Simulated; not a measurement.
C4Ru at 6 levels of theory: results, times and hardware

C4Ru has 5 atoms, and is taken here as neutral and with spin multiplicity 1. A run at the CCSD(T)/def2-TZVPP level (180 basis functions) took 3.2 min, on 4 threads of an Arm Neoverse V1, building on an earlier run.

Neighbour distances: Ru–C 1.75 Å, C–C 1.31 to 1.32 Å. Single points, run with an electronic-structure code. Settings: no search from other starts; core potential; started from an earlier run. Each run used 4 threads of an Arm Neoverse V1.

Method     Basis                       Energy (hartree)  Correlation energy (hartree)  HOMO–LUMO gap (eV)  Dipole (D)  Wall time  Notes
BLYP-D4    def2-TZVP (164 functions)   −247.02558        –                             –                   –           5.5 s
PBE-D4     def2-TZVP (164 functions)   −246.90317        –                             –                   8.04        3.7 s      also forces
r²SCAN-D4  def2-TZVP (164 functions)   −246.98999        –                             –                   –           8.0 s
LC-ωPBE    def2-TZVP (164 functions)   −246.87731        –                             6.05                –           6.0 s
PBE0-D4    def2-TZVP (164 functions)   −246.83529        –                             1.66                –           9.0 s
CCSD(T)    def2-TZVPP (180 functions)  −246.51329        −1.22825                      –                   –           3.2 min    4 frozen orbitals

No ratio to PBE-D4/def2-TZVP is drawn for the higher levels, since the runs differ in settings. The T1 diagnostic reaches 0.051, so coupled cluster is less dependable here than usual.

The CCSD(T)/def2-TZVPP run was launched with:
    dft run in.yaml --threads 4 --pin off --events-out ev --progress --plain --max-ram 4787MiB

Times are wall-clock times, each measured once on a shared host, where other jobs can slow it. The times of the program are those of a development build of December 2026. Results belong to these settings; their convergence is not shown here.
